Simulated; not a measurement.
# The cost of calculations on CH8AlSi2

CH8AlSi2 (SMILES [AlH2][SiH+]C[SiH3]) has 12 atoms, and is taken here with a charge of +1 and with spin multiplicity 1. A run at the r²SCAN-D4/def2-SVP level (108 basis functions) took 2.4 s, on 2 threads of an Intel Xeon Platinum 8259CL (Cascade Lake). Every run below took under ten seconds.

Neighbour distances include: Al–Si 2.51 Å, Si–C 1.91 to 1.93 Å, Si–H 1.45 to 1.58 Å, Al–H 1.54 to 1.55 Å. Single points, computed with an electronic-structure code. Each run used 2 threads of an Intel Xeon Platinum 8259CL (Cascade Lake).

| Method | Basis | Energy (hartree) | HOMO–LUMO gap (eV) | Wall time | Notes |
| --- | --- | --- | --- | --- | --- |
| r²SCAN-D4 | def2-SVP (108 functions) | −863.60437 | 2.77 | 2.4 s | no search from other starts |
| HF | STO-3G (40 functions) | −852.09764 | – | 0.28 s |  |

No ratio is drawn from the two times, since the runs differ in settings.

The r²SCAN-D4/def2-SVP run was launched with `dft run input.yaml --threads 2 --pin off --max-ram 4350MiB --events-out events.jsonl --progress --plain --runs-dir runs`.

Each time is the wall time of a single run on a host shared with other jobs, which makes it rough. The times of the program are those of a development build of December 2026. Unless noted, its times include a search for a lower state from other starts. Results belong to these settings; their convergence is not shown here.
